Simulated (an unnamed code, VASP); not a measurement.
# NaTlO at 2 levels of theory: results, times and hardware

The system is a crystal of composition NaTlO. A relaxation of cell and atoms at the r²SCAN+rVV10 level (6 atoms, 8×8×8 k mesh) finished in 88 s in the unnamed code, on 2 threads of an Arm Neoverse V2.

Starting cell: 6 atoms, space group R-3m, edges of 9.432 Å, angles of 22.7°, 18.27 Å³ per atom. Relaxation of cell and atoms, computed with the unnamed code. Settings: plane waves to 500 eV with PAW; an 8×8×8 k mesh; no spin polarisation. r²SCAN+rVV10 took 88 s on 2 threads of an Arm Neoverse V2. Result: relaxed volume 18.28 Å³/atom, gap 1.53 eV.

The cell is the same as at the start above. Single point with forces and stress, run with VASP 6.6.1. Settings: plane waves to 600 eV with PAW (Na_pv, O, Tl_d); a 6×6×6 k mesh; no spin polarisation; PBEsol. Result: gap 1.09 eV, pressure 0.1 GPa, largest force 0.015 eV/Å.

The r²SCAN+rVV10 run was launched with `dft run input.yaml --threads 2 --pin off --max-ram 2211MiB --backend cpu --events-out ev --progress --plain --runs-dir out`.

Times are wall-clock times, each measured once on a host shared with other jobs, which makes it rough. The times of the unnamed code are those of a development build of December 2026. Gaps are read on the k mesh, which can miss the band edges. The results hold for the settings shown, and need not be converged.
